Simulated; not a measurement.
# Al31CP32: results and run times by method

The system is a supercell of composition Al31CP32 with a charge of −1 per cell. A run at the HSE06 level (64 atoms, 1×1×1 shifted k mesh) needed 10 s, on one NVIDIA GB200 GPU and 8 threads of an Arm Neoverse V2. Every run below took under a minute.

Cell: 64 atoms, edges of 10.940 Å, angles of 90°, 20.46 Å³ per atom. Single point with forces, populations and analysis of states, computed with an electronic-structure code. Settings: plane waves to 420 eV with PAW; a 1×1×1 shifted k mesh; no spin polarisation; symmetry off. HSE06 took 10 s on one NVIDIA GB200 GPU and 8 threads of an Arm Neoverse V2. Result: gap 0.87 eV, largest force 0.211 eV/Å.

Starting cell: 64 atoms, edges of 10.940 Å, angles of 90°, 20.46 Å³ per atom. Its atoms' positions may differ from those above. Relaxation of the atoms, run with an electronic-structure code. Further output: populations. Settings: plane waves to 420 eV with PAW; a 1×1×1 shifted k mesh; no spin polarisation; symmetry off. PBEsol took 3.6 s on one NVIDIA GB200 GPU and 8 threads of an Arm Neoverse V2. Result: gap 0.54 eV.

The HSE06 run was launched with `dft run in.yaml --threads 8 --pin off --max-ram 118750MiB --runs-dir r --events-out ev --progress --plain --backend cuda --devices 0, --max-vram 170GiB`.

Each time is the wall time of a single run on a host shared with other jobs, which makes it rough. Other jobs may have used the GPU too. The times of the program are those of a development build of December 2026. Gaps lie between the cell's highest filled and lowest empty level on the k mesh. The results hold for the settings shown, and need not be converged.
